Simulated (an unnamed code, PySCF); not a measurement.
# The cost of calculations on C4H6OSSi

C4H6OSSi (SMILES O[SiH2]c1cccs1) has 13 atoms, and is taken here as neutral and with spin multiplicity 1. A run at the CCSD(T)/def2-SVP level (136 basis functions) took 20 s in the unnamed code, on 4 threads of an Arm Neoverse V1.

Neighbour distances include: C–S 1.71 to 1.73 Å, Si–O 1.67 Å, Si–C 1.86 Å, C–C 1.37 to 1.42 Å. Single points, computed with the unnamed code. Each one ran with 4 threads of an Arm Neoverse V1.
- MP2 (def2-TZVPP, 323 functions; 15 frozen orbitals): 9.0 s; energy −917.61754 hartree, correlation energy −1.17309 hartree
- CCSD(T) (def2-SVP, 136 functions; 15 frozen orbitals): 20 s; energy −916.95369 hartree, correlation energy −1.02580 hartree

No cost ratio is given, since the runs differ in settings.

Another geometry was used too. Neighbour distances include: Si–O 1.62 Å, C–S 1.72 to 1.74 Å, Si–C 1.88 Å, C–C 1.36 to 1.41 Å. NMR calculation, run with PySCF 2.14.0 (with in-house routines). Settings: pcSseg-1 (163 functions); density fitting; continuum solvent, chloroform; BHandHLYP. Result: mean C shielding 43.9 ppm, mean H shielding 25.96 ppm, HOMO–LUMO gap 8.13 eV.

Another geometry was used too. Neighbour distances include: C–S 1.72 to 1.74 Å, Si–O 1.62 Å, Si–C 1.88 Å, C–C 1.36 to 1.41 Å. Single point, computed with the unnamed code. Settings: def2-SVP (136 functions); no search from other starts. r²SCAN-D4 took 1.9 s on 4 threads of an Arm Neoverse V1. Result: energy −918.40584 hartree.

The CCSD(T)/def2-SVP run was launched with `dft run input.yaml --threads 4 --pin off --max-ram 7830MiB --events-out events.jsonl --progress --plain --runs-dir runs`.

Each time is the wall time of a single run on a host shared with other jobs, which makes it rough. The unnamed code was a development build of December 2026, and later builds may differ in speed. Unless noted, its times include a search for a lower state from other starts. The results hold for the settings shown, and need not be converged.
